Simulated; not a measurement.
As2P2: results and run times by method

As2P2 has 4 atoms, and is taken here as neutral and with spin multiplicity 3, which need not be its ground state. A run at the PBE0-D4/def2-TZVP level (170 basis functions) took 20 s, on 4 threads of an Arm Neoverse V2.

Neighbour distances: As–As 2.43 Å, As–P 2.33 Å, P–P 2.22 Å. Single points, computed with an electronic-structure code. Settings: def2-TZVP (170 functions); unrestricted; no search from other starts. Each run used 4 threads of an Arm Neoverse V2.

Method     Energy (hartree)  Wall time  Notes
PBE-D4     −5153.46313       4.0 s      started from an earlier run
r²SCAN-D4  −5154.35989       10 s       started from an earlier run
PBE0-D4    −5153.63581       20 s

No ratio to PBE-D4 is drawn for r²SCAN-D4 or PBE0-D4, because of different settings or a start from an earlier run.

The PBE0-D4 run was launched with:
    dft run in.yaml --threads 4 --pin off --events-out ev --progress --plain --max-ram 3916MiB

Each time is the wall time of a single run on a host shared with other jobs, which makes it rough. The times of the program are those of a development build of December 2026. Results belong to these settings; their convergence is not shown here.
